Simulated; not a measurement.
# The cost of calculations on C10H8Cl2MnN2

C10H8Cl2MnN2 has 23 atoms, and is taken here as neutral and with spin multiplicity 6, which need not be its ground state. A run at the RPA@PBE/def2-TZVP level (539 basis functions) finished in 9.0 s, on one NVIDIA H100 GPU and 2 threads of an AMD EPYC 7R13 (Zen 3), building on an earlier run.

Neighbour distances include: Mn–Cl 2.25 Å, Mn–N 2.16 Å, C–N 1.35 to 1.36 Å, C–C 1.40 to 1.48 Å. Single points, run with an electronic-structure code. Settings: unrestricted; no search from other starts. Each run used one NVIDIA H100 GPU and 2 threads of an AMD EPYC 7R13 (Zen 3).

| Method | Basis | Energy (hartree) | Correlation energy (hartree) | Dipole (D) | Wall time | Notes |
| --- | --- | --- | --- | --- | --- | --- |
| PBE-D4 | def2-TZVP (539 functions) | −2565.98970 | – | – | 7.0 s | density fitting; started from an earlier run |
| r²SCAN-D4 | def2-TZVP (539 functions) | −2566.84903 | – | 11.55 | 11 s | density fitting; started from an earlier run; also forces |
| HF | def2-mTZVP (329 functions) | −2561.42253 | – | 13.50 | 5.5 s | also forces |
| B3LYP-D4 | 6-31G (177 functions) | −2566.78283 | – | – | 3.3 s |  |
| PBE0-D4 | def2-TZVP (539 functions) | −2566.11405 | – | 12.30 | 8.5 s | density fitting; started from an earlier run; also forces |
| ωB97M-V | def2-SVP (275 functions) | −2565.89443 | – | 12.42 | 50 s | also forces |
| MP2 | def2-TZVP (539 functions) | −2564.10084 | −2.62790 | – | 6.0 s | 27 frozen orbitals; started from an earlier run |
| RPA@PBE | def2-TZVP (539 functions) | −2565.45529 | −4.22910 | – | 9.0 s | 27 frozen orbitals; started from an earlier run |

No ratio to PBE-D4/def2-TZVP is drawn for the higher levels, since the runs differ in settings. ⟨S²⟩ of the unrestricted determinant reaches 9.48, against 8.75 for a pure spin state.

The RPA@PBE/def2-TZVP run was launched with `dft run in.yaml --threads 2 --pin off --events-out ev --progress --plain --max-ram 22528MiB --backend cuda --devices 0, --max-vram 18GiB`.

Each time is the wall time of a single run on a shared host, where other jobs can slow it. Other jobs may have used the GPU too. The times of the program are those of a development build of December 2026. The results hold for the settings shown, and need not be converged.
